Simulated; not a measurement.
# How long does PBE0-DH take for C2H7FSi?

C2H7FSi has 11 atoms, and is taken here with a charge of +1 and with spin multiplicity 2. A run at the PBE0-DH/def2-mTZVP level (100 basis functions) took 6.5 s, on 4 threads of an Arm Neoverse V1. Every run below took under a minute.

Neighbour distances: Si–F 1.65 Å, Si–C 1.88 Å, Si–H 1.51 Å, C–H 1.11 Å. Single points, computed with an electronic-structure code. Settings: unrestricted; no search from other starts. Each run used 4 threads of an Arm Neoverse V1.

| Method | Basis | Energy (hartree) | Wall time | Notes |
| --- | --- | --- | --- | --- |
| PBE-D4 | def2-TZVP (172 functions) | −469.18014 | 6.5 s | started from an earlier run |
| r²SCAN-D4 | def2-TZVP (172 functions) | −469.41823 | 12 s | started from an earlier run |
| PBE0-D4 | def2-TZVP (172 functions) | −469.21325 | 7.0 s | started from an earlier run |
| PBE0-DH | def2-mTZVP (100 functions) | −469.13510 | 6.5 s | 8 frozen orbitals; density fitting; also forces |

No ratio to PBE-D4/def2-TZVP is drawn for r²SCAN-D4/def2-TZVP, PBE0-D4/def2-TZVP or PBE0-DH/def2-mTZVP, because of different settings or a start from an earlier run.

The PBE0-DH/def2-mTZVP run was launched with `dft run in.yaml --threads 4 --pin off --events-out ev --progress --plain --max-ram 3916MiB`.

Each time is the wall time of a single run on a host shared with other jobs, which makes it rough. The times of the program are those of a development build of December 2026. The results hold for the settings shown, and need not be converged.
